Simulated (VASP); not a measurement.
# The cost of calculations on Sc6Ir2C8

The system is a disordered cell of composition Sc6Ir2C8. A run at the r²SCAN level (16 atoms, 3×4×3 shifted k mesh) took 17 min in VASP, with 1 MPI rank on an Intel Xeon Platinum 8375C (Ice Lake).

Cell: 16 atoms, edges of 6.370, 5.315 and 6.278 Å, angles of 109.3°, 73.2° and 91.5°, 11.96 Å³ per atom. Single point with forces, stress and fields on a grid, computed with VASP 6.6.1. Settings: plane waves to 580 eV with PAW (C, Ir, Sc_sv); a 3×4×3 shifted k mesh; no spin polarisation. r²SCAN took 17 min with 1 MPI rank on an Intel Xeon Platinum 8375C (Ice Lake). Result: no gap, pressure 8.5 GPa, largest force 5.320 eV/Å.

The forces show that the atoms are well away from equilibrium. The time of r²SCAN includes a first step with PBE, which took 5.9 min.

Another structure of this composition: 16 atoms, edges of 6.458, 6.532 and 5.206 Å, angles of 87.7°, 86.7° and 115.4°, 12.35 Å³ per atom. Single point with forces and stress, computed with VASP 6.6.1. Settings: plane waves to 520 eV with PAW (C, Ir, Sc_sv); a 3×3×3 k mesh; no spin polarisation. LDA took 3.3 min with 1 MPI rank on an Intel Xeon. Result: gap 0.07 eV, pressure 9.1 GPa, largest force 4.809 eV/Å.

The forces show that the atoms are well away from equilibrium.

Each step of the r²SCAN run was launched with `mpirun -np 1 vasp_std > vasp.out`.

Each time is the wall time of a single run on a shared host, where other jobs can slow it. Gaps lie between the cell's highest filled and lowest empty level on the k mesh. Results belong to these settings; their convergence is not shown here.
